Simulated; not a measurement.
# The cost of calculations on Ti35AgO72

The system is a supercell of composition Ti35AgO72 with a charge of −1 per cell. A run at the HSE06 level (108 atoms, 1×1×1 shifted k mesh) took 44 s, on one NVIDIA GB200 GPU and 8 threads of an Arm Neoverse V2. Every run below took under a minute.

Cell: 108 atoms, edges of 11.311, 11.311 and 9.548 Å, angles of 90°, 11.31 Å³ per atom. Single point with forces, populations and analysis of states, computed with an electronic-structure code. Settings: plane waves to 420 eV with PAW; a 1×1×1 shifted k mesh; no spin polarisation; symmetry off. HSE06 took 44 s on one NVIDIA GB200 GPU and 8 threads of an Arm Neoverse V2. Result: gap 2.00 eV, largest force 0.562 eV/Å.

The forces show that the atoms are well away from equilibrium.

Starting cell: 108 atoms, edges of 11.311, 11.311 and 9.548 Å, angles of 90°, 11.31 Å³ per atom. Its atoms' positions may differ from those above. Relaxation of the atoms, run with an electronic-structure code. Further output: populations. Settings: plane waves to 420 eV with PAW; a 1×1×1 shifted k mesh; no spin polarisation; symmetry off. PBEsol took 14 s on one NVIDIA GB200 GPU and 8 threads of an Arm Neoverse V2. Result: gap 0.64 eV.

The HSE06 run was launched with `dft run in.yaml --threads 8 --pin off --max-ram 118750MiB --runs-dir r --events-out ev --progress --plain --backend cuda --devices 0, --max-vram 170GiB`.

Each time is the wall time of a single run on a shared host, where other jobs can slow it. Other jobs may have used the GPU too. The times of the program are those of a development build of December 2026. Gaps lie between the cell's highest filled and lowest empty level on the k mesh. The results hold for the settings shown, and need not be converged.
